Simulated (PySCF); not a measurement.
# Timings for C2H4Cl2O2Si: PBE, B97-2 and more

C2H4Cl2O2Si (SMILES O=C(O)[SiH2]C(Cl)Cl) has 11 atoms, and is taken here as neutral and with spin multiplicity 1. An NMR calculation at the B97-2/pcSseg-1 level (160 basis functions) took 18 s in PySCF, on 1 thread of an Arm Neoverse V1. Every run below took under a minute.

Neighbour distances include: C–Cl 1.78 Å, Si–C 1.90 to 1.93 Å, C–O 1.20 to 1.34 Å, Si–H 1.49 Å. NMR calculations, computed with PySCF 2.14.0 (with in-house routines). Settings: pcSseg-1 (160 functions); density fitting. Each one ran with 1 thread of an Arm Neoverse V1.
- KT3: 25 s; mean C shielding 63.3 ppm, mean H shielding 26.13 ppm, HOMO–LUMO gap 4.80 eV
- PBE: 25 s; mean C shielding 54.3 ppm, mean H shielding 25.85 ppm, HOMO–LUMO gap 4.63 eV
- B97-2: 18 s; mean C shielding 59.9 ppm, mean H shielding 26.16 ppm, HOMO–LUMO gap 6.83 eV
- mPW1PW91: 18 s; mean C shielding 58.0 ppm, mean H shielding 26.07 ppm, HOMO–LUMO gap 7.18 eV
- ωB97X-D: 24 s; mean C shielding 59.8 ppm, mean H shielding 26.17 ppm, HOMO–LUMO gap 10.90 eV

At the same numerical settings on the same kind of machine, ωB97X-D took about as long as PBE.

Times are wall-clock times, each measured once on a host shared with other jobs, which makes it rough. The results hold for the settings shown, and need not be converged.
